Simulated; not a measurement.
# What PBE and HSE06 cost for LiAgCl2

The system is a crystal of composition LiAgCl2. A run at the HSE06 level (4 atoms, 6×6×6 k mesh) finished in 4.4 min, on 4 threads of an Arm Neoverse N1. Every run below took under five minutes.

Cell: 4 atoms, space group R-3m, edges of 6.849 Å, angles of 32.7°, 20.87 Å³ per atom. Single points with forces, stress and bands on a path, computed with an electronic-structure code. Settings: no spin polarisation. Each one ran with 4 threads of an Arm Neoverse N1.

| Method | Basis | k mesh | Gap (eV) | Pressure (GPa) | Largest force (eV/Å) | Wall time | Notes |
| --- | --- | --- | --- | --- | --- | --- | --- |
| PBE | PAW, 420 eV | 8×8×8 | 2.45 | −1.5 | 0.059 | 4.1 s |  |
| r²SCAN | PAW, 500 eV | 8×8×8 | 3.04 | −2.7 | 0.002 | 9.7 s |  |
| HSE06 | PAW, 420 eV | 6×6×6 | 4.00 | −1.9 | 0.068 | 4.4 min | also fields on a grid |

No ratio to PBE is drawn for r²SCAN or HSE06, since the runs differ in settings.

The HSE06 run was launched with `dft run input.yaml --threads 4 --pin off --max-ram 3686MiB --backend cpu --events-out ev --progress --plain --runs-dir out`.

Times are wall-clock times, each measured once on a host shared with other jobs, which makes it rough. The program was a development build of December 2026, and later builds may differ in speed. Gaps are read on the k mesh, which can miss the band edges. Results belong to these settings; their convergence is not shown here.
